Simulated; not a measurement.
# How long does r²SCAN take for RuSe?

The system is a crystal of composition RuSe. A run at the r²SCAN level (2 atoms, 12×12×12 k mesh) took 4.3 s, on 2 threads of an Arm Neoverse V2. Every run below took under ten seconds.

Cell: 2 atoms, space group Fm-3m, edges of 3.635 Å, angles of 60°, 16.98 Å³ per atom. Single points with forces, stress and populations, run with an electronic-structure code. Settings: a 12×12×12 k mesh; no spin polarisation. Each one ran with 2 threads of an Arm Neoverse V2.
- LDA (plane waves to 420 eV with PAW): 1.3 s; no gap, pressure −9.7 GPa
- PBEsol (plane waves to 420 eV with PAW): 1.4 s; no gap, pressure −6.5 GPa
- r²SCAN (plane waves to 500 eV with PAW; also fields on a grid): 4.3 s; no gap, pressure −1.3 GPa

No ratio to LDA is drawn for r²SCAN, since the runs differ in settings.

The r²SCAN run was launched with `dft run input.yaml --threads 2 --pin off --max-ram 2662MiB --backend cpu --events-out ev --progress --plain --runs-dir out`.

Each time is the wall time of a single run on a host shared with other jobs, which makes it rough. The program was a development build of December 2026, and later builds may differ in speed. Results belong to these settings; their convergence is not shown here.
